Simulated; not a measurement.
# GeSiH4BrF: results and run times by method

GeSiH4BrF (SMILES F[SiH2][GeH2][Br]) has 8 atoms, and is taken here as neutral and with spin multiplicity 1. A run at the CCSD(T)/def2-SVP level (116 basis functions) took 20 s, on 2 threads of an Intel Xeon Platinum 8375C (Ice Lake). Every run below took under a minute.

Neighbour distances include: Ge–Br 2.34 Å, Ge–Si 2.39 Å, Si–F 1.64 Å, Ge–H 1.55 Å. Single points, run with an electronic-structure code. Each one ran with 2 threads of an Intel Xeon Platinum 8375C (Ice Lake).

| Method | Basis | Energy (hartree) | Correlation energy (hartree) | Wall time | Notes |
| --- | --- | --- | --- | --- | --- |
| MP2 | def2-TZVPP (225 functions) | −5039.55004 | −0.90147 | 8.7 s | 24 frozen orbitals |
| CCSD(T) | def2-SVP (116 functions) | −5038.61343 | −0.78469 | 20 s | 24 frozen orbitals |

No cost ratio is given, since the runs differ in settings.

Another geometry was used too. Neighbour distances include: Ge–Br 2.29 Å, Ge–Si 2.36 Å, Si–F 1.60 Å, Ge–H 1.52 Å. Single point, computed with an electronic-structure code. Settings: def2-SVP (116 functions); no search from other starts. r²SCAN-D4 took 1.9 s on 2 threads of an Intel Xeon Platinum 8375C (Ice Lake). Result: energy −5042.16046 hartree, HOMO–LUMO gap 5.23 eV.

The CCSD(T)/def2-SVP run was launched with `dft run input.yaml --threads 2 --pin off --max-ram 5220MiB --events-out events.jsonl --progress --plain --runs-dir runs`.

Times are wall-clock times, each measured once on a shared host, where other jobs can slow it. The program was a development build of December 2026, and later builds may differ in speed. Unless noted, its times include a search for a lower state from other starts. The results hold for the settings shown, and need not be converged.
